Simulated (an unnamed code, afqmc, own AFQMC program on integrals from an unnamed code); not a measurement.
CH5MoNO: results and run times by method

CH5MoNO has 9 atoms, and is taken here as neutral and with spin multiplicity 1. A run at the CCSD(T)/def2-QZVPP level (402 basis functions) took 32 s in the unnamed code, on one NVIDIA H100 GPU and 1 thread of an AMD EPYC 7R13 (Zen 3).

Neighbour distances include: Mo–O 1.85 Å, Mo–N 1.70 Å, Mo–C 2.03 Å, Mo–H 2.22 Å. Single points, computed with the unnamed code. Settings: core potential. Hardware for each run: one NVIDIA H100 GPU and 1 thread of an AMD EPYC 7R13 (Zen 3).

Method   Basis                       Energy (hartree)  Correlation energy (hartree)  Wall time  Notes
PBE      def2-TZVP (163 functions)   −239.20917        –                             12 s       unrestricted
r²SCAN   def2-TZVP (163 functions)   −239.31890        –                             12 s       unrestricted
HF       def2-SVP (98 functions)     −237.42878        –                             20 s       unrestricted
B3LYP    def2-TZVP (163 functions)   −239.39998        –                             11 s       unrestricted
PBE0     def2-TZVP (163 functions)   −239.15716        –                             13 s       unrestricted
ωB97M-V  def2-TZVP (163 functions)   −239.19905        –                             19 s       unrestricted
B2PLYP   def2-TZVP (163 functions)   −239.05523        –                             17 s       7 frozen orbitals; unrestricted
CCSD(T)  def2-TZVPP (219 functions)  −238.58986        −0.93200                      9.0 s      7 frozen orbitals
CCSD(T)  def2-QZVPP (402 functions)  −238.65275        −0.98295                      32 s       7 frozen orbitals

No ratio to PBE/def2-TZVP is drawn for the higher levels, because of different settings or searches for a lower state. ⟨S²⟩ of the unrestricted determinant reaches 0.71, against 0.00 for a pure spin state.

The geometry is the same as above. Single point, run with afqmc (an in-house AFQMC program). Settings: def2-SVP (98 functions); 26 correlated electrons; integrals made beforehand; AFQMC/CISD (phaseless, with the CISD trial state; statistical error 0.53 millihartree) on one NVIDIA H100 GPU and 2 threads of an AMD EPYC 7R13 (Zen 3). Result: energy −238.18952 hartree.

The CCSD(T)/def2-QZVPP run was launched with:
    dft run in.yaml --threads 1 --pin off --events-out ev --progress --plain --max-ram 16896MiB --backend cuda --devices 0, --max-vram 18GiB

Times are wall-clock times, each measured once on a shared host, where other jobs can slow it. Other jobs may have used the GPU too. The unnamed code was a development build of December 2026, and later builds may differ in speed. Unless noted, its times include a search for a lower state from other starts. Results belong to these settings; their convergence is not shown here.
